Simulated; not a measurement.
NiB6 at 3 levels of theory: results, times and hardware

NiB6 has 7 atoms, and is taken here with a charge of −1 and with spin multiplicity 2. A run at the PBE0-D4/def2-TZVPD level (270 basis functions) needed 74 s, on 4 threads of an Arm Neoverse N1.

Neighbour distances: Ni–B 2.01 to 2.07 Å, B–B 1.57 to 1.98 Å. Single points, run with an electronic-structure code. Settings: def2-TZVPD (270 functions); unrestricted; no search from other starts. Each run used 4 threads of an Arm Neoverse N1.

Method     Energy (hartree)  Wall time  Notes
PBE-D4     −1656.90081       32 s       started from an earlier run
r²SCAN-D4  −1657.23603       76 s       started from an earlier run
PBE0-D4    −1656.86535       74 s

No ratio to PBE-D4 is drawn for r²SCAN-D4 or PBE0-D4, because of different settings or a start from an earlier run. The highest filled level lies above zero in at least one run, where the extra charge is then held only by the finite basis.

The PBE0-D4 run was launched with:
    dft run in.yaml --threads 4 --pin off --events-out ev --progress --plain --max-ram 8704MiB

Each time is the wall time of a single run on a host shared with other jobs, which makes it rough. The program was a development build of December 2026, and later builds may differ in speed. The results hold for the settings shown, and need not be converged.
